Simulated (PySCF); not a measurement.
# The cost of calculations on C2H12AlNSSi

C2H12AlNSSi (SMILES C[S+](C)[AlH2-][NH][SiH3]) has 18 atoms, and is taken here as neutral and with spin multiplicity 1. An NMR calculation at the PBE0/pcSseg-1 level (183 basis functions) finished in 28 s in PySCF, on 1 thread of an Arm Neoverse V1. Every run below took under a minute.

Neighbour distances include: Al–S 2.49 Å, C–S 1.80 Å, Si–N 1.73 Å, Al–N 1.82 Å. NMR calculations, run with PySCF 2.14.0 (with in-house routines). Settings: pcSseg-1 (183 functions); density fitting. Each run used 1 thread of an Arm Neoverse V1.
- PBE0 (also field gradients): 28 s; mean C shielding 163.0 ppm, mean H shielding 28.44 ppm, HOMO–LUMO gap 6.79 eV
- mPW1PW91: 24 s; mean C shielding 162.1 ppm, mean H shielding 28.51 ppm, HOMO–LUMO gap 6.83 eV

No cost ratio is given, since the runs differ in settings.

Times are wall-clock times, each measured once on a host shared with other jobs, which makes it rough. Results belong to these settings; their convergence is not shown here.
